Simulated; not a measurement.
# Timings for CH7GeIn: B97M-V and B3LYP

CH7GeIn has 10 atoms, and is taken here with a charge of −1 and with spin multiplicity 2. A run at the B3LYP-D3(BJ)/def2-mTZVPP level (126 basis functions) took 7.0 s, on 4 threads of an Arm Neoverse V1. Every run below took under five minutes.

Neighbour distances: In–C 2.25 Å, Ge–H 1.53 to 1.55 Å, C–H 1.10 Å. No bond of normal length joins CH3In and GeH4, which come within 2.69 Å. Single point with forces, run with an electronic-structure code. Settings: def2-SVP (107 functions); unrestricted; scalar-relativistic; core potential. B97M-V took 84 s on 4 threads of an Arm Neoverse V1. Result: energy −2325.87738 hartree.

Another geometry was used too. Neighbour distances: In–C 2.16 Å, Ge–H 1.47 to 1.49 Å, C–H 1.05 Å. No bond of normal length joins CH3In and GeH4, which come within 2.58 Å. The geometry need not be a minimum. Single point, run with an electronic-structure code. Settings: def2-mTZVPP (126 functions); unrestricted; core potential. B3LYP-D3(BJ) took 7.0 s on 4 threads of an Arm Neoverse V1. Result: energy −2309.56220 hartree.

The B3LYP-D3(BJ)/def2-mTZVPP run was launched with `dft run in.yaml --threads 4 --pin off --events-out ev --progress --plain --max-ram 10444MiB`.

Times are wall-clock times, each measured once on a host shared with other jobs, which makes it rough. The times of the program are those of a development build of December 2026. Unless noted, its times include a search for a lower state from other starts. Results belong to these settings; their convergence is not shown here.
